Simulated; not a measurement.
# SiH2S2O at 6 levels of theory: results, times and hardware

SiH2S2O (SMILES OS[SiH]=S) has 6 atoms, and is taken here as neutral and with spin multiplicity 1. A run at the CCSD(T)/def2-TZVPP level (185 basis functions) finished in 46 s, on 2 threads of an Arm Neoverse V1. Every run below took under a minute.

Neighbour distances: Si–S 1.94 to 2.11 Å, S–O 1.66 Å, Si–H 1.48 Å, O–H 0.96 Å. Single points, computed with an electronic-structure code. Settings: def2-TZVPP (185 functions). Each one ran with 2 threads of an Arm Neoverse V1.
- PBE-D4: 2.2 s; energy −1161.83500 hartree
- r²SCAN-D4: 4.4 s; energy −1162.27586 hartree
- B3LYP-D4: 2.9 s; energy −1162.45268 hartree
- PBE0-D4: 3.2 s; energy −1161.91602 hartree, HOMO–LUMO gap 5.16 eV
- ωB97M-V: 9.5 s; energy −1162.30670 hartree
- CCSD(T) (16 frozen orbitals): 46 s; energy −1160.86556 hartree, correlation energy −0.76467 hartree

At the same numerical settings on the same kind of machine, r²SCAN-D4 took about 2.0 times as long as PBE-D4, ωB97M-V about 4.4 times and CCSD(T) about 21 times.

The CCSD(T) run was launched with `dft run in.yaml --threads 2 --pin off --events-out ev --progress --plain --max-ram 4352MiB`.

Each time is the wall time of a single run on a host shared with other jobs, which makes it rough. The times of the program are those of a development build of December 2026. Unless noted, its times include a search for a lower state from other starts. Results belong to these settings; their convergence is not shown here.
